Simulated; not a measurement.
# What BLYP and CCSD(T) cost for Al5F3

Al5F3 has 8 atoms, and is taken here with a charge of +1 and with spin multiplicity 2. A run at the CCSD(T)/def2-SVP level (132 basis functions) finished in 27 s, on 4 threads of an Intel Xeon 6975P-C (Granite Rapids), building on an earlier run.

Neighbour distances: Al–Al 2.78 to 2.86 Å, Al–F 1.81 to 2.03 Å. Single points, computed with an electronic-structure code. Settings: unrestricted; no search from other starts; started from an earlier run. Each run used 4 threads of an Intel Xeon 6975P-C (Granite Rapids).

| Method | Basis | Energy (hartree) | Correlation energy (hartree) | Wall time | Notes |
| --- | --- | --- | --- | --- | --- |
| BLYP-D4 | def2-TZVP (278 functions) | −1511.88602 | – | 4.3 s |  |
| revPBE-D4 | def2-TZVP (278 functions) | −1511.49369 | – | 4.3 s |  |
| r²SCAN-D4 | def2-TZVP (278 functions) | −1511.56653 | – | 22 s |  |
| PBE0-D4 | def2-TZVP (278 functions) | −1510.98428 | – | 12 s |  |
| CCSD(T) | def2-SVP (132 functions) | −1508.13549 | −0.87811 | 27 s | 28 frozen orbitals |

No ratio to BLYP-D4/def2-TZVP is drawn for r²SCAN-D4/def2-TZVP, PBE0-D4/def2-TZVP or CCSD(T)/def2-SVP, because of different settings or a start from an earlier run. ⟨S²⟩ of the unrestricted determinant reaches 1.44, against 0.75 for a pure spin state. The T1 diagnostic reaches 0.050, so coupled cluster is less dependable here than usual.

The CCSD(T)/def2-SVP run was launched with `dft run in.yaml --threads 4 --pin off --events-out ev --progress --plain --max-ram 8704MiB`.

Times are wall-clock times, each measured once on a shared host, where other jobs can slow it. The program was a development build of December 2026, and later builds may differ in speed. Results belong to these settings; their convergence is not shown here.
